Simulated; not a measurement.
# BH4BrF at 9 levels of theory: results, times and hardware

BH4BrF (SMILES Br.[BH3-]F) has 7 atoms, and is taken here with a charge of −1 and with spin multiplicity 1. A run at the CCSD(T)/def2-TZVP level (134 basis functions) needed 72 s, on 1 thread of an Intel Xeon at 2.5 GHz (Skylake/Cascade Lake). Every run below took under five minutes.

Neighbour distances: B–F 1.45 Å, Br–H 1.40 Å, B–H 1.23 Å. No bond of normal length joins HBr and BH3F, which come within 2.65 Å. Single points, run with an electronic-structure code. Settings: def2-TZVP (134 functions). Each run used 1 thread of an Intel Xeon at 2.5 GHz (Skylake/Cascade Lake).

| Method | Energy (hartree) | Correlation energy (hartree) | Wall time | Notes |
| --- | --- | --- | --- | --- |
| PBE-D3(BJ) | −2700.82674 | – | 5.7 s |  |
| B97M-V | −2700.87094 | – | 18 s |  |
| HF | −2698.94599 | – | 4.5 s |  |
| LC-ωPBE | −2700.94105 | – | 6.3 s |  |
| ωB97M-V | −2701.16200 | – | 17 s |  |
| ωB97X-V | −2701.08447 | – | 18 s |  |
| B2PLYP | −2700.88871 | – | 12 s | 11 frozen orbitals |
| MP2 | −2699.62761 | −0.68157 | 7.5 s | 11 frozen orbitals |
| CCSD(T) | −2699.67767 | −0.73163 | 72 s | 11 frozen orbitals |

At the same numerical settings on the same kind of machine, ωB97M-V took about as long as B97M-V, and B2PLYP about 0.66 times as long. A ratio under one can come from fewer iterations or a quieter host. No ratio to B97M-V is drawn for MP2 or CCSD(T), because of different settings or possibly different loads on the hosts. MP2 gives 93 % of the correlation energy of CCSD(T).

The CCSD(T) run was launched with `dft run input.yaml --threads 1 --pin off --max-ram 2610MiB --events-out events.jsonl --progress --plain --runs-dir runs`.

Each time is the wall time of a single run on a host shared with other jobs, which makes it rough. The times of the program are those of a development build of December 2026. Unless noted, its times include a search for a lower state from other starts. Results belong to these settings; their convergence is not shown here.
